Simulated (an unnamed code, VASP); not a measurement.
# What PBE and r²SCAN cost for AsO

The system is a crystal of composition AsO. A relaxation of cell and atoms at the r²SCAN level (2 atoms, 16×16×16 k mesh) needed 3.5 min in VASP, with 1 MPI rank on an Intel Xeon 6975P-C (Granite Rapids).

Starting cell: 2 atoms, space group Fm-3m, edges of 3.357 Å, angles of 60°, 13.38 Å³ per atom. Relaxation of cell and atoms, run with VASP 6.6.1. Settings: plane waves to 660 eV with PAW (As, O); a 16×16×16 k mesh; no spin polarisation. r²SCAN took 3.5 min with 1 MPI rank on an Intel Xeon 6975P-C (Granite Rapids). Result: relaxed volume 13.33 Å³/atom, no gap.

The time of r²SCAN includes a first relaxation with PBE, which took 30 s.

Starting cell: 2 atoms, space group Fm-3m, edges of 3.454 Å, angles of 60°, 14.57 Å³ per atom. Relaxation of cell and atoms, computed with the unnamed code. Further output: fields on a grid. Settings: plane waves to 420 eV with PAW; a 14×14×14 k mesh; no spin polarisation; PBE. Result: relaxed volume 13.59 Å³/atom, no gap.

Each step of the r²SCAN run was launched with `mpirun -np 1 vasp_std > vasp.out`.

Times are wall-clock times, each measured once on a shared host, where other jobs can slow it. Results belong to these settings; their convergence is not shown here.
